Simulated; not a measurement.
# C2H6BNO at 8 levels of theory: results, times and hardware

C2H6BNO (SMILES OB1CCN1) has 11 atoms, and is taken here as neutral and with spin multiplicity 1. A run at the CCSD(T)/def2-TZVPP level (239 basis functions) took 64 s, on 4 threads of an Intel Xeon Platinum 8259CL (Cascade Lake).

Neighbour distances include: B–O 1.36 Å, C–N 1.46 Å, B–N 1.40 Å, C–C 1.55 Å. Single points, computed with an electronic-structure code. Each one ran with 4 threads of an Intel Xeon Platinum 8259CL (Cascade Lake).

| Method | Basis | Energy (hartree) | Correlation energy (hartree) | HOMO–LUMO gap (eV) | Dipole (D) | Wall time | Notes |
| --- | --- | --- | --- | --- | --- | --- | --- |
| PBE-D4 | def2-TZVPP (239 functions) | −234.52407 | – | 5.92 | 0.76 | 2.1 s | also forces |
| r²SCAN-D4 | def2-TZVPP (239 functions) | −234.67956 | – | 6.91 | 0.81 | 3.2 s | also forces |
| B3LYP-D4 | def2-TZVPP (239 functions) | −234.83177 | – | 7.48 | 0.86 | 3.4 s | also forces |
| PBE0-D4 | def2-TZVPP (239 functions) | −234.54491 | – | 8.08 | – | 2.1 s |  |
| ωB97X-V | def2-TZVPP (239 functions) | −234.74194 | – | 12.26 | – | 6.0 s |  |
| B2PLYP | def2-TZVPP (239 functions) | −234.62141 | – | – | – | 4.0 s | 5 frozen orbitals |
| MP2 | def2-QZVPP (465 functions) | −234.34192 | −0.94247 | – | – | 17 s | 5 frozen orbitals |
| CCSD(T) | def2-TZVPP (239 functions) | −234.33568 | −0.94731 | – | – | 64 s | 5 frozen orbitals |

With matching settings and hardware, r²SCAN-D4/def2-TZVPP took about 1.5 times as long as PBE-D4/def2-TZVPP, and B3LYP-D4/def2-TZVPP about 1.6 times. No ratio to PBE-D4/def2-TZVPP is drawn for the other higher levels, since the runs differ in settings.

The CCSD(T)/def2-TZVPP run was launched with `dft run in.yaml --threads 4 --pin off --events-out ev --progress --plain --max-ram 10444MiB`.

Times are wall-clock times, each measured once on a host shared with other jobs, which makes it rough. The times of the program are those of a development build of December 2026. Unless noted, its times include a search for a lower state from other starts. The results hold for the settings shown, and need not be converged.
